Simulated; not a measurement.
# How long does PBE0 take for NiCd5Se4Cl4?

NiCd5Se4Cl4 has 14 atoms, and is taken here with a charge of +1 and with spin multiplicity 2. A run at the PBE0-D4/def2-TZVP level (585 basis functions) finished in 21 s, on one NVIDIA H100 GPU and 2 threads of an AMD EPYC 7R13 (Zen 3), building on an earlier run. Every run below took under a minute.

Neighbour distances include: Cd–Cd 3.34 to 3.44 Å, Cd–Se 2.55 to 2.65 Å, Ni–Cd 3.27 Å, Cd–Cl 2.39 to 2.93 Å. Single points, computed with an electronic-structure code. Settings: def2-TZVP (585 functions); unrestricted; no search from other starts; density fitting; core potential; started from an earlier run. Each one ran with one NVIDIA H100 GPU and 2 threads of an AMD EPYC 7R13 (Zen 3).
- PBE-D4: 15 s; energy −13792.22175 hartree
- PBE0-D4: 21 s; energy −13792.60807 hartree

No ratio is drawn from the two times, because of a start from an earlier run. ⟨S²⟩ of the unrestricted determinant reaches 1.66, against 0.75 for a pure spin state.

The PBE0-D4 run was launched with `dft run in.yaml --threads 2 --pin off --events-out ev --progress --plain --max-ram 32768MiB --backend cuda --devices 0, --max-vram 18GiB`.

Each time is the wall time of a single run on a host shared with other jobs, which makes it rough. Other jobs may have used the GPU too. The times of the program are those of a development build of December 2026. Results belong to these settings; their convergence is not shown here.
